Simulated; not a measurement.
# Timings for CH2LiS: HF and r²SCAN

CH2LiS has 5 atoms, and is taken here with a charge of −1 and with spin multiplicity 1. A run at the r²SCAN-D4/def2-SVPD level (75 basis functions) took 5.7 s, on 1 thread of an AMD EPYC (Zen 3). Every run below took under ten seconds.

Neighbour distances: C–S 1.53 Å, Li–S 2.51 Å, Li–C 2.25 Å, Li–H 1.46 Å. No bond of normal length joins CHLiS and H, which come within 2.09 Å. Single points, computed with an electronic-structure code. Each one ran with 1 thread of an AMD EPYC (Zen 3).

| Method | Basis | Energy (hartree) | Wall time | Notes |
| --- | --- | --- | --- | --- |
| r²SCAN-D4 | def2-SVPD (75 functions) | −444.68693 | 5.7 s | no search from other starts |
| HF | STO-3G (21 functions) | −438.79161 | 0.58 s |  |

No cost ratio is given, since the runs differ in settings. A busy host probably lengthened the run of r²SCAN-D4/def2-SVPD.

The r²SCAN-D4/def2-SVPD run was launched with `dft run input.yaml --threads 1 --pin off --max-ram 2610MiB --events-out events.jsonl --progress --plain --runs-dir runs`.

Times are wall-clock times, each measured once on a shared host, where other jobs can slow it. The times of the program are those of a development build of December 2026. Unless noted, its times include a search for a lower state from other starts. The results hold for the settings shown, and need not be converged.
